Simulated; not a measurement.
# What r²SCAN and CCSD(T) cost for CLiOSe

CLiOSe has 4 atoms, and is taken here with a charge of −1 and with spin multiplicity 1. A run at the CCSD(T)/def2-TZVPPD level (156 basis functions) took 38 s, on 2 threads of an Arm Neoverse V2. Every run below took under a minute.

Neighbour distances include: C–Se 2.36 Å, Li–Se 2.22 Å, C–O 1.21 Å, Li–O 1.85 Å. Single points, run with an electronic-structure code. Hardware for each run: 2 threads of an Arm Neoverse V2.

| Method | Basis | Energy (hartree) | Correlation energy (hartree) | HOMO–LUMO gap (eV) | Wall time | Notes |
| --- | --- | --- | --- | --- | --- | --- |
| PBE0 | def2-TZVPD (151 functions) | −2522.08049 | – | 2.39 | 2.7 s | also forces |
| CCSD(T) | def2-TZVPPD (156 functions) | −2520.85080 | −0.74320 | – | 38 s | 11 frozen orbitals |

No ratio is drawn from the two times, since the runs differ in settings.

Another geometry was used too. Neighbour distances include: C–Se 2.36 Å, Li–Se 2.28 Å, C–O 1.18 Å, Li–O 1.79 Å. Single point, run with an electronic-structure code. Settings: def2-SVPD (96 functions); no search from other starts. r²SCAN-D4 took 1.6 s on 2 threads of an Arm Neoverse V2. Result: energy −2522.01826 hartree.

The CCSD(T)/def2-TZVPPD run was launched with `dft run input.yaml --threads 2 --pin off --max-ram 4350MiB --events-out events.jsonl --progress --plain --runs-dir runs`.

Each time is the wall time of a single run on a shared host, where other jobs can slow it. The times of the program are those of a development build of December 2026. Unless noted, its times include a search for a lower state from other starts. Results belong to these settings; their convergence is not shown here.
